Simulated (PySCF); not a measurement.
# How long does PBE0 take for C6H11Al?

C6H11Al (SMILES C=CC=[CH][Al]([CH3])[CH3]) has 18 atoms, and is taken here as neutral and with spin multiplicity 1. An NMR calculation at the PBE0/pcSseg-1 level (181 basis functions) took 20 s in PySCF, on 1 thread of an Arm Neoverse V1. Every run below took under a minute.

Neighbour distances: Al–C 1.99 to 2.00 Å, C–C 1.33 to 1.44 Å, C–H 1.08 to 1.10 Å. NMR calculations, computed with PySCF 2.14.0 (with in-house routines). Settings: pcSseg-1 (181 functions); density fitting. Each one ran with 1 thread of an Arm Neoverse V1.

| Method | Mean C shielding (ppm) | Mean H shielding (ppm) | HOMO–LUMO gap (eV) | Wall time | Notes |
| --- | --- | --- | --- | --- | --- |
| B97-D | 89.5 | 28.95 | 3.69 | 18 s | continuum solvent, dimethylsulfoxide |
| PBE0 | 89.8 | 28.74 | 5.33 | 20 s |  |

No cost ratio is given, since the runs differ in settings.

Times are wall-clock times, each measured once on a host shared with other jobs, which makes it rough. Results belong to these settings; their convergence is not shown here.
